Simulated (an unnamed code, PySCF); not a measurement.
Timings for C4H7FO: PBE, B3LYP and more

C4H7FO (SMILES CC(F)C1CO1) has 13 atoms, and is taken here as neutral and with spin multiplicity 1. An NMR calculation at the B3LYP/pcSseg-1 level (137 basis functions) needed 17 s in PySCF, on 1 thread of an Arm Neoverse V1.

Neighbour distances: C–F 1.38 Å, C–O 1.41 Å, C–C 1.46 to 1.51 Å, C–H 1.10 Å. NMR calculations, run with PySCF 2.14.0 (with in-house routines). Settings: pcSseg-1 (137 functions); density fitting. Each run used 1 thread of an Arm Neoverse V1.

Method  Mean C shielding (ppm)  Mean H shielding (ppm)  HOMO–LUMO gap (eV)  Wall time
LDA     123.5                   28.54                   7.12                15 s
PBE     124.7                   28.97                   7.21                21 s
B3LYP   125.0                   29.16                   9.23                17 s
B97-2   131.0                   29.16                   9.58                14 s
PBE0    131.3                   29.06                   9.86                12 s

On like hardware and at like settings, PBE0 took about 0.57 times as long as PBE. A ratio under one can come from fewer iterations or a quieter host. No ratio to PBE is drawn for B3LYP, because of possibly different loads on the hosts.

Another geometry was used too. Neighbour distances: C–F 1.39 Å, C–O 1.39 to 1.40 Å, C–C 1.46 to 1.52 Å, C–H 1.08 to 1.10 Å. Single point, computed with the unnamed code. Settings: def2-SVP (119 functions); no search from other starts. r²SCAN-D4 result: energy −331.22988 hartree.

The r²SCAN-D4/def2-SVP run was launched with:
    dft run input.yaml --threads 2 --pin off --max-ram 4350MiB --events-out events.jsonl --progress --plain --runs-dir runs

Each time is the wall time of a single run on a shared host, where other jobs can slow it. The results hold for the settings shown, and need not be converged.
